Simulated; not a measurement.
# Timings for Rh4: PBE, RPA@PBE and more

Rh4 has 4 atoms, and is taken here as neutral and with spin multiplicity 5, which need not be its ground state. A run at the RPA@PBE/def2-TZVP level (160 basis functions) finished in 17 s, on 4 threads of an Arm Neoverse V1, building on an earlier run. Every run below took under five minutes.

Neighbour distances: Rh–Rh 2.40 to 2.63 Å. Single points, run with an electronic-structure code. Settings: def2-TZVP (160 functions); unrestricted; no search from other starts; core potential; started from an earlier run. Each run used 4 threads of an Arm Neoverse V1.

| Method | Energy (hartree) | Correlation energy (hartree) | Wall time | Notes |
| --- | --- | --- | --- | --- |
| LDA | −441.54367 | – | 8.0 s |  |
| PBE-D4 | −442.38410 | – | 19 s |  |
| B97M-V | −442.19207 | – | 89 s |  |
| r²SCAN-D4 | −442.41217 | – | 39 s |  |
| HF | −438.85689 | – | 21 s |  |
| BHLYP-D4 | −441.69161 | – | 47 s |  |
| PBE0-D4 | −442.15732 | – | 28 s |  |
| PBE-QIDH | −441.62547 | – | 91 s | no frozen orbitals |
| MP2 | −440.67956 | −1.82267 | 22 s | no frozen orbitals |
| RPA@PBE | −441.33776 | −2.86137 | 17 s | no frozen orbitals |

No ratio to PBE-D4 is drawn for the higher levels, because of a start from an earlier run. ⟨S²⟩ of the unrestricted determinant reaches 7.81, against 6.00 for a pure spin state.

The RPA@PBE run was launched with `dft run in.yaml --threads 4 --pin off --events-out ev --progress --plain --max-ram 3916MiB`.

Each time is the wall time of a single run on a shared host, where other jobs can slow it. The times of the program are those of a development build of December 2026. The results hold for the settings shown, and need not be converged.
